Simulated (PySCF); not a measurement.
# The cost of calculations on C5H9O2

C5H9O2 (SMILES [O-]CC1CCOC1) has 16 atoms, and is taken here with a charge of −1 and with spin multiplicity 1. An NMR calculation at the PBE0/pcSseg-1 level (164 basis functions) finished in 13 s in PySCF, on 1 thread of an Arm Neoverse V2. Every run below took under a minute.

Neighbour distances: C–O 1.32 to 1.44 Å, C–C 1.52 to 1.55 Å, C–H 1.10 to 1.15 Å. NMR calculation, computed with PySCF 2.14.0 (with in-house routines). Settings: pcSseg-1 (164 functions); density fitting. PBE0 took 13 s on 1 thread of an Arm Neoverse V2. Result: mean C shielding 117.9 ppm, mean H shielding 27.88 ppm, HOMO–LUMO gap 4.46 eV.

The geometry is the same as above. Single point with fields on a grid, computed with PySCF 2.14.0 (with in-house routines). Settings: ma-def2-SVP (171 functions); density fitting. ωB97X-D3(BJ) took 13 s on 1 thread of an Arm Neoverse V2. Result: energy −346.27258 hartree, HOMO–LUMO gap 7.12 eV.

Each time is the wall time of a single run on a shared host, where other jobs can slow it. Results belong to these settings; their convergence is not shown here.
